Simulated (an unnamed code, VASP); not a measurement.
Ru2Al3: results and run times by method

The system is a slab of composition Ru2Al3. A run at the r²SCAN level (5 atoms, 12×12×1 k mesh) finished in 4.7 min in VASP, with 1 MPI rank on an Intel Xeon.

Cell: 5 atoms, edges of 2.983, 2.983 and 20.965 Å, angles of 90°. Single point with forces and stress, run with VASP 6.6.1. Settings: plane waves to 440 eV with PAW (Al, Ru_pv); a 12×12×1 k mesh; no spin polarisation. r²SCAN took 4.7 min with 1 MPI rank on an Intel Xeon. Result: no gap, largest force 1.777 eV/Å.

The forces show that the atoms are well away from equilibrium. The time of r²SCAN includes a first step with PBE, which took 1.7 min.

Another structure of this composition: 5 atoms, edges of 3.004, 3.004 and 21.008 Å, angles of 90°. Single point with forces, stress and fields on a grid, run with the unnamed code. Settings: plane waves to 420 eV with PAW; a 12×12×1 k mesh; no spin polarisation. PBE result: no gap, largest force 1.560 eV/Å.

The forces show that the atoms are well away from equilibrium.

Each step of the r²SCAN run was launched with:
    mpirun -np 1 vasp_std > vasp.out

Times are wall-clock times, each measured once on a shared host, where other jobs can slow it. The results hold for the settings shown, and need not be converged.
